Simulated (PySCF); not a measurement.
# DyHO2: results and run times by method

DyHO2 has 4 atoms, and is taken here with a charge of +1 and with spin multiplicity 1. A run at the ωB97X level (63 basis functions) took 2.7 s in PySCF, on 2 threads of an Arm Neoverse V1, building on an earlier run. Every run below took under ten seconds.

Neighbour distances: Dy–O 1.75 to 1.92 Å, Dy–H 2.76 Å, O–H 0.97 Å. Single points with forces, computed with PySCF 2.14.0. Settings: Dy lcecp-2-SVP with ECP54, O def2-SVP, H def2-SVP (63 functions); density fitting; 8 f electrons in the core, outside the multiplicity; started from an earlier run. Each one ran with 2 threads of an Arm Neoverse V1.
- BLYP: 2.7 s; energy −194.74146 hartree, HOMO–LUMO gap 3.28 eV
- ωB97X: 2.7 s; energy −194.71825 hartree, HOMO–LUMO gap 10.34 eV

No cost ratio is given, because of a start from an earlier run.

The ωB97X run was launched with `OMP_NUM_THREADS=2 python run.py`.

Times are wall-clock times, each measured once on a host shared with other jobs, which makes it rough. The results hold for the settings shown, and need not be converged.
